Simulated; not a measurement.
# How long does CCSD(T) take for CH4ClSi?

CH4ClSi (SMILES [SiH3][CH-]Cl) has 7 atoms, and is taken here with a charge of −1 and with spin multiplicity 1. A run at the CCSD(T)/def2-TZVPPD level (204 basis functions) took 55 s, on 2 threads of an Arm Neoverse V1. Every run below took under a minute.

Neighbour distances: C–Cl 1.83 Å, Si–C 1.80 Å, Si–H 1.51 to 1.53 Å, C–H 1.09 Å. Single points, computed with an electronic-structure code. Settings: def2-TZVPPD (204 functions). Each run used 2 threads of an Arm Neoverse V1.
- PBE-D4: 2.4 s; energy −789.83146 hartree
- r²SCAN-D4: 5.5 s; energy −790.13869 hartree
- B3LYP-D4: 3.8 s; energy −790.27532 hartree
- PBE0-D4: 3.3 s; energy −789.90006 hartree, HOMO–LUMO gap 3.75 eV
- ωB97M-V: 13 s; energy −790.14889 hartree
- CCSD(T) (11 frozen orbitals): 55 s; energy −789.19650 hartree, correlation energy −0.57905 hartree

At the same numerical settings on the same kind of machine, r²SCAN-D4 took about 2.3 times as long as PBE-D4, ωB97M-V about 5.2 times and CCSD(T) about 23 times. The highest filled level lies above zero in at least one run, where the extra charge is then held only by the finite basis.

The CCSD(T) run was launched with `dft run in.yaml --threads 2 --pin off --events-out ev --progress --plain --max-ram 4352MiB`.

Times are wall-clock times, each measured once on a shared host, where other jobs can slow it. The program was a development build of December 2026, and later builds may differ in speed. Unless noted, its times include a search for a lower state from other starts. Results belong to these settings; their convergence is not shown here.
